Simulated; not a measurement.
# What PBE and CCSD(T) cost for CHBCl

CHBCl has 4 atoms, and is taken here with a charge of −1 and with spin multiplicity 1. A run at the CCSD(T)/def2-TZVPPD level (142 basis functions) took 11 s, on 2 threads of an Arm Neoverse V2. Every run below took under a minute.

Neighbour distances: C–Cl 1.77 Å, B–C 1.44 Å, C–H 1.09 Å. Single points, computed with an electronic-structure code. Settings: def2-TZVPPD (142 functions). Each one ran with 2 threads of an Arm Neoverse V2.
- PBE-D4: 1.2 s; energy −523.42775 hartree
- r²SCAN-D4: 2.5 s; energy −523.62957 hartree
- B3LYP-D4: 1.6 s; energy −523.73329 hartree
- PBE0-D4: 1.4 s; energy −523.46847 hartree, HOMO–LUMO gap 3.77 eV
- ωB97M-V: 4.7 s; energy −523.65799 hartree
- CCSD(T) (7 frozen orbitals): 11 s; energy −523.06277 hartree, correlation energy −0.50155 hartree

On like hardware and at like settings, r²SCAN-D4 took about 2.1 times as long as PBE-D4, ωB97M-V about 3.9 times and CCSD(T) about 9.2 times.

The CCSD(T) run was launched with `dft run in.yaml --threads 2 --pin off --events-out ev --progress --plain --max-ram 4352MiB`.

Times are wall-clock times, each measured once on a host shared with other jobs, which makes it rough. The program was a development build of December 2026, and later builds may differ in speed. Unless noted, its times include a search for a lower state from other starts. Results belong to these settings; their convergence is not shown here.
